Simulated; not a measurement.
# What PBE and r²SCAN cost for RbIn3

The system is a crystal of composition RbIn3. A run at the r²SCAN level (8 atoms, 6×6×6 k mesh) needed 68 s, on 1 thread of an Arm Neoverse V2. Every run below took under five minutes.

Cell: 8 atoms, space group P6_3/mmc, edges of 8.416, 8.416 and 5.064 Å, angles of 90°, 90° and 120°, 38.82 Å³ per atom. Single points with forces and stress, computed with an electronic-structure code. Settings: a 6×6×6 k mesh; no spin polarisation. Each one ran with 1 thread of an Arm Neoverse V2.
- PBE (plane waves to 420 eV with PAW; also bands on a path, DOS, Bader charges, populations and fields on a grid): 3.9 min; no gap, pressure 0.0 GPa, largest force 0.000 eV/Å
- r²SCAN (plane waves to 500 eV with PAW): 68 s; no gap, pressure −1.0 GPa, largest force 0.167 eV/Å

No ratio is drawn from the two times, since the runs differ in settings.

The r²SCAN run was launched with `dft run input.yaml --threads 1 --pin off --max-ram 2560MiB --backend cpu --events-out ev --progress --plain --runs-dir out`.

Each time is the wall time of a single run on a shared host, where other jobs can slow it. The times of the program are those of a development build of December 2026. The results hold for the settings shown, and need not be converged.
